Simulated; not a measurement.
# CH5BOSi: results and run times by method

CH5BOSi (SMILES CB1O[SiH2]1) has 9 atoms, and is taken here as neutral and with spin multiplicity 3, which need not be its ground state. A run at the ωB97X/def2-TZVP level (160 basis functions) finished in 28 s, on 2 threads of an Arm Neoverse V2.

Neighbour distances include: Si–O 1.75 Å, B–Si 1.91 Å, B–O 1.35 Å, B–C 1.55 Å. Single point, computed with an electronic-structure code. Settings: def2-TZVP (160 functions); unrestricted. ωB97X took 28 s on 2 threads of an Arm Neoverse V2. Result: energy −430.58408 hartree.

Another geometry was used too. Neighbour distances include: Si–O 1.80 Å, B–Si 1.89 Å, B–O 1.32 Å, B–C 1.57 Å. Single point, run with an electronic-structure code. Settings: def2-SVP (85 functions); unrestricted; no search from other starts. r²SCAN-D4 took 1.9 s on 2 threads of an Intel Xeon 6975P-C (Granite Rapids). Result: energy −430.26559 hartree.

The ωB97X/def2-TZVP run was launched with `dft run in.yaml --threads 2 --pin off --events-out ev --progress --plain --max-ram 4352MiB`.

Times are wall-clock times, each measured once on a shared host, where other jobs can slow it. The program was a development build of December 2026, and later builds may differ in speed. Unless noted, its times include a search for a lower state from other starts. Results belong to these settings; their convergence is not shown here.
